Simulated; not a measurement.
# Sc2GeTe4: results and run times by method

The system is a crystal of composition Sc2GeTe4. A run at the r²SCAN level (14 atoms, 6×6×6 k mesh) took 7.3 min, on 1 thread of an Intel Xeon at 2.5 GHz (Skylake/Cascade Lake). Every run below took under ten minutes.

Cell: 14 atoms, space group Imma, edges of 8.371 Å, angles of 119.8°, 119.2° and 90.8°, 29.83 Å³ per atom. Single points with forces and stress, run with an electronic-structure code. Settings: no spin polarisation.

| Method | Basis | k mesh | Gap (eV) | Pressure (GPa) | Largest force (eV/Å) | Wall time | Hardware |
| --- | --- | --- | --- | --- | --- | --- | --- |
| PBE | PAW, 420 eV | 4×4×4 | 0.41 | 0.0 | 0.003 | 24 s | 4 threads, Intel Xeon at 2.5 GHz (Skylake/Cascade Lake) |
| r²SCAN | PAW, 500 eV | 6×6×6 | 0.70 | −0.4 | 0.062 | 7.3 min | 1 thread, Intel Xeon at 2.5 GHz (Skylake/Cascade Lake) |

No ratio is drawn from the two times, since the runs differ in hardware and settings.

The r²SCAN run was launched with `dft run input.yaml --threads 1 --pin off --max-ram 2560MiB --backend cpu --events-out ev --progress --plain --runs-dir out`.

Times are wall-clock times, each measured once on a host shared with other jobs, which makes it rough. The times of the program are those of a development build of December 2026. Gaps are read on the k mesh, which can miss the band edges. The results hold for the settings shown, and need not be converged.
